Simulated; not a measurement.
# The cost of calculations on AgZnSiH3S

AgZnSiH3S (SMILES [SiH3][S][Zn][Ag]) has 7 atoms, and is taken here as neutral and with spin multiplicity 3, which need not be its ground state. A run at the PBE0/def2-TZVPD level (207 basis functions) needed 26 s, on 2 threads of an Arm Neoverse V1. Every run below took under a minute.

Neighbour distances: Ag–Zn 2.38 Å, Zn–S 2.21 Å, Si–S 2.14 Å, Si–H 1.49 to 1.51 Å. Single point, run with an electronic-structure code. Settings: def2-TZVPD (207 functions); unrestricted; core potential. PBE0 took 26 s on 2 threads of an Arm Neoverse V1. Result: energy −2615.35637 hartree.

Another geometry was used too. Neighbour distances: Ag–Zn 2.40 Å, Zn–S 2.32 Å, Si–S 2.11 Å, Si–H 1.45 to 1.47 Å. Single point, computed with an electronic-structure code. Settings: def2-SVP (113 functions); unrestricted; no search from other starts; core potential. r²SCAN-D4 took 6.9 s on 2 threads of an Arm Neoverse V1. Result: energy −2615.32500 hartree.

The PBE0/def2-TZVPD run was launched with `dft run input.yaml --threads 2 --pin off --max-ram 4350MiB --events-out events.jsonl --progress --plain --runs-dir runs`.

Each time is the wall time of a single run on a host shared with other jobs, which makes it rough. The program was a development build of December 2026, and later builds may differ in speed. Unless noted, its times include a search for a lower state from other starts. The results hold for the settings shown, and need not be converged.
